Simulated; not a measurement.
# CaZnS2: results and run times by method

The system is a crystal of composition CaZnS2. A run at the HSE06 level (4 atoms, 4×4×4 k mesh) needed 56 s, on 2 threads of an Arm Neoverse V1.

Cell: 4 atoms, space group P4/mmm, edges of 3.836, 3.836 and 5.424 Å, angles of 90°, 19.95 Å³ per atom. Single points with forces and stress, run with an electronic-structure code. Settings: no spin polarisation.
- PBE (plane waves to 420 eV with PAW; 6×6×6 mesh; also bands on a path): 4.3 s on 2 threads of an Arm Neoverse V1; no gap, pressure 1.2 GPa
- r²SCAN (plane waves to 500 eV with PAW; 4×4×4 mesh): 3.3 s on 4 threads of an Arm Neoverse N1; gap 0.06 eV, pressure 0.1 GPa
- HSE06 (plane waves to 420 eV with PAW; 4×4×4 mesh; also bands on a path): 56 s on 2 threads of an Arm Neoverse V1; gap 0.60 eV, pressure 0.3 GPa

No ratio to PBE is drawn for r²SCAN or HSE06, since the runs differ in hardware or settings.

Starting cell: 4 atoms, space group P4/mmm, edges of 3.859, 3.859 and 5.460 Å, angles of 90°, 20.32 Å³ per atom. Relaxation of cell and atoms, computed with an electronic-structure code. Further output: fields on a grid. Settings: plane waves to 500 eV with PAW; a 6×6×4 k mesh; no spin polarisation. r²SCAN took 17 s on 2 threads of an Arm Neoverse V1. Result: relaxed volume 19.95 Å³/atom, gap 0.06 eV.

The HSE06 run was launched with `dft run input.yaml --threads 2 --pin off --max-ram 2211MiB --backend cpu --events-out ev --progress --plain --runs-dir out`.

Times are wall-clock times, each measured once on a host shared with other jobs, which makes it rough. The program was a development build of December 2026, and later builds may differ in speed. Gaps are read on the k mesh, which can miss the band edges. Results belong to these settings; their convergence is not shown here.
